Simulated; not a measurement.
# InGeH5OF: results and run times by method

InGeH5OF has 9 atoms, and is taken here with a charge of +1 and with spin multiplicity 1. A run at the CCSD(T)/def2-SVP level (111 basis functions) finished in 20 s, on 2 threads of an AMD EPYC 7R43 (Zen 3). Every run below took under a minute.

Neighbour distances include: In–F 2.38 Å, In–O 2.37 Å, Ge–F 1.79 Å, Ge–O 1.81 Å. Single points, computed with an electronic-structure code. Settings: core potential. Each one ran with 2 threads of an AMD EPYC 7R43 (Zen 3).
- PBE0 (def2-TZVPD, 235 functions; also forces): 13 s; energy −2444.65821 hartree, HOMO–LUMO gap 7.46 eV
- MP2 (def2-TZVPP, 230 functions; 15 frozen orbitals): 6.9 s; energy −2442.73995 hartree, correlation energy −1.02684 hartree
- CCSD(T) (def2-SVP, 111 functions; 15 frozen orbitals): 20 s; energy −2441.94900 hartree, correlation energy −0.73013 hartree

No ratio to PBE0/def2-TZVPD is drawn for MP2/def2-TZVPP or CCSD(T)/def2-SVP, since the runs differ in settings.

The CCSD(T)/def2-SVP run was launched with `dft run input.yaml --threads 2 --pin off --max-ram 4350MiB --events-out events.jsonl --progress --plain --runs-dir runs`.

Each time is the wall time of a single run on a shared host, where other jobs can slow it. The times of the program are those of a development build of December 2026. Unless noted, its times include a search for a lower state from other starts. The results hold for the settings shown, and need not be converged.
